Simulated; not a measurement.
# The cost of calculations on NbN3H6O

NbN3H6O has 11 atoms, and is taken here with a charge of +1 and with spin multiplicity 2. A run at the PBE0/def2-TZVPD level (245 basis functions) took 18 s, on 2 threads of an Arm Neoverse V1.

Neighbour distances: Nb–O 1.69 Å, Nb–N 1.99 Å, N–H 1.02 Å. Single point, run with an electronic-structure code. Settings: def2-TZVPD (245 functions); unrestricted; core potential. PBE0 took 18 s on 2 threads of an Arm Neoverse V1. Result: energy −299.75289 hartree.

Another geometry was used too. Neighbour distances: Nb–O 1.70 Å, Nb–N 1.99 Å, N–H 1.01 Å. Single point with forces, computed with an electronic-structure code. Settings: def2-mTZVP (132 functions); restricted open-shell; core potential. LDA took 2.1 s on 4 threads of an Intel Xeon 6975P-C (Granite Rapids). Result: energy −298.00699 hartree.

The PBE0/def2-TZVPD run was launched with `dft run input.yaml --threads 2 --pin off --max-ram 5220MiB --events-out events.jsonl --progress --plain --runs-dir runs`.

Each time is the wall time of a single run on a shared host, where other jobs can slow it. The times of the program are those of a development build of December 2026. Unless noted, its times include a search for a lower state from other starts. Results belong to these settings; their convergence is not shown here.
